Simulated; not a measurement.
# Li2MgSiSe4: results and run times by method

The system is a crystal of composition Li2MgSiSe4. A run at the r²SCAN level (8 atoms, 6×6×6 k mesh) took 27 s, on 2 threads of an Arm Neoverse V2.

Cell: 8 atoms, space group I-4, edges of 6.872 Å, angles of 129.1°, 129.1° and 74.8°, 23.78 Å³ per atom. Single points with forces and stress, computed with an electronic-structure code. Settings: a 6×6×6 k mesh; no spin polarisation. Each run used 2 threads of an Arm Neoverse V2.
- PBE (plane waves to 420 eV with PAW; also bands on a path): 18 s; gap 2.89 eV, pressure 1.2 GPa, largest force 0.204 eV/Å
- r²SCAN (plane waves to 500 eV with PAW): 27 s; gap 3.33 eV, pressure 0.0 GPa, largest force 0.004 eV/Å

No cost ratio is given, since the runs differ in settings.

Starting cell: 8 atoms, space group I-4, edges of 6.834 Å, angles of 129.1°, 129.1° and 74.9°, 23.41 Å³ per atom. Relaxation of cell and atoms, computed with an electronic-structure code. Further output: fields on a grid. Settings: plane waves to 500 eV with PAW; a 6×6×6 k mesh; no spin polarisation. r²SCAN+rVV10 took 70 s on 4 threads of an Arm Neoverse V2. Result: relaxed volume 23.43 Å³/atom, gap 3.30 eV.

The r²SCAN run was launched with `dft run input.yaml --threads 2 --pin off --max-ram 3686MiB --backend cpu --events-out ev --progress --plain --runs-dir out`.

Each time is the wall time of a single run on a host shared with other jobs, which makes it rough. The program was a development build of December 2026, and later builds may differ in speed. Gaps are read on the k mesh, which can miss the band edges. The results hold for the settings shown, and need not be converged.
